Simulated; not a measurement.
# How long does CCSD(T) take for CH9BSSi2?

CH9BSSi2 (SMILES [SiH3]BCS[SiH3]) has 14 atoms, and is taken here as neutral and with spin multiplicity 1. A run at the CCSD(T)/def2-TZVPP level (314 basis functions) took 17 min, on 4 threads of an Arm Neoverse V1.

Neighbour distances include: Si–S 2.13 Å, C–S 1.82 Å, B–Si 2.02 Å, B–C 1.56 Å. Single points, computed with an electronic-structure code. Each one ran with 4 threads of an Arm Neoverse V1.

| Method | Basis | Energy (hartree) | Correlation energy (hartree) | HOMO–LUMO gap (eV) | Dipole (D) | Wall time | Notes |
| --- | --- | --- | --- | --- | --- | --- | --- |
| PBE-D4 | def2-TZVPP (314 functions) | −1045.00468 | – | 2.73 | 1.67 | 4.1 s | also forces |
| r²SCAN-D4 | def2-TZVPP (314 functions) | −1045.45580 | – | 3.28 | 1.76 | 7.5 s | also forces |
| B3LYP-D4 | def2-TZVPP (314 functions) | −1045.67481 | – | 4.47 | 1.74 | 9.0 s | also forces |
| PBE0-D4 | def2-TZVPP (314 functions) | −1045.11568 | – | 4.89 | – | 6.0 s |  |
| ωB97X-V | def2-TZVPP (314 functions) | −1045.41591 | – | 9.45 | – | 14 s |  |
| B2PLYP | def2-TZVPP (314 functions) | −1045.13695 | – | – | – | 9.5 s | 17 frozen orbitals |
| MP2 | def2-QZVPP (594 functions) | −1044.02004 | −0.75498 | – | – | 38 s | 17 frozen orbitals |
| CCSD(T) | def2-TZVPP (314 functions) | −1044.04880 | −0.81602 | – | – | 17 min | 17 frozen orbitals |

On like hardware and at like settings, r²SCAN-D4/def2-TZVPP took about 1.8 times as long as PBE-D4/def2-TZVPP, and B3LYP-D4/def2-TZVPP about 2.2 times. No ratio to PBE-D4/def2-TZVPP is drawn for the other higher levels, since the runs differ in settings.

The CCSD(T)/def2-TZVPP run was launched with `dft run in.yaml --threads 4 --pin off --events-out ev --progress --plain --max-ram 10444MiB`.

Each time is the wall time of a single run on a shared host, where other jobs can slow it. The times of the program are those of a development build of December 2026. Unless noted, its times include a search for a lower state from other starts. The results hold for the settings shown, and need not be converged.
